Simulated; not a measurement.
CH2BrClFGa: results and run times by method

CH2BrClFGa has 7 atoms, and is taken here as neutral and with spin multiplicity 1. A run at the r²SCAN-D4/def2-SVP level (120 basis functions) finished in 1.3 s, on 2 threads of an Intel Xeon 6975P-C (Granite Rapids). Every run below took under ten seconds.

Neighbour distances: Ga–Br 2.45 Å, C–Cl 1.76 Å, C–F 1.37 Å, C–H 1.09 Å. No bond of normal length joins CH2ClF and GaBr, which come within 2.78 Å. Single points, run with an electronic-structure code. Each run used 2 threads of an Intel Xeon 6975P-C (Granite Rapids).

Method     Basis                     Energy (hartree)  HOMO–LUMO gap (eV)  Wall time  Notes
r²SCAN-D4  def2-SVP (120 functions)  −5097.49879       4.25                1.3 s      no search from other starts
HF         STO-3G (57 functions)     −5036.71733       –                   1.2 s

No cost ratio is given, since the runs differ in settings.

The r²SCAN-D4/def2-SVP run was launched with:
    dft run input.yaml --threads 2 --pin off --max-ram 4350MiB --events-out events.jsonl --progress --plain --runs-dir runs

Each time is the wall time of a single run on a shared host, where other jobs can slow it. The times of the program are those of a development build of December 2026. Unless noted, its times include a search for a lower state from other starts. Results belong to these settings; their convergence is not shown here.
